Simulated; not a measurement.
# SrPt: results and run times by method

The system is a crystal of composition SrPt. A relaxation of cell and atoms at the r²SCAN level (4 atoms, 4×4×4 k mesh) finished in 29 s, on 1 thread of an Intel Xeon Platinum 8375C (Ice Lake).

Starting cell: 4 atoms, space group P6_3/mmc, edges of 4.930, 4.930 and 5.284 Å, angles of 90°, 90° and 60°, 27.80 Å³ per atom. Relaxation of cell and atoms, computed with an electronic-structure code. Settings: plane waves to 500 eV with PAW; a 4×4×4 k mesh; no spin polarisation. r²SCAN took 29 s on 1 thread of an Intel Xeon Platinum 8375C (Ice Lake). Result: relaxed volume 27.51 Å³/atom, no gap.

Starting cell: 4 atoms, space group P6_3/mmc, edges of 4.145, 4.145 and 5.922 Å, angles of 90°, 90° and 120°, 22.03 Å³ per atom. Relaxation of cell and atoms, computed with an electronic-structure code. Settings: plane waves to 420 eV with PAW; a 6×6×4 k mesh; no spin polarisation. PBE took 34 s on 1 thread of an Arm Neoverse V2. Result: relaxed volume 29.41 Å³/atom, no gap.

The r²SCAN run was launched with `dft run input.yaml --threads 1 --pin off --max-ram 2560MiB --backend cpu --events-out ev --progress --plain --runs-dir out`.

Times are wall-clock times, each measured once on a host shared with other jobs, which makes it rough. The program was a development build of December 2026, and later builds may differ in speed. Results belong to these settings; their convergence is not shown here.
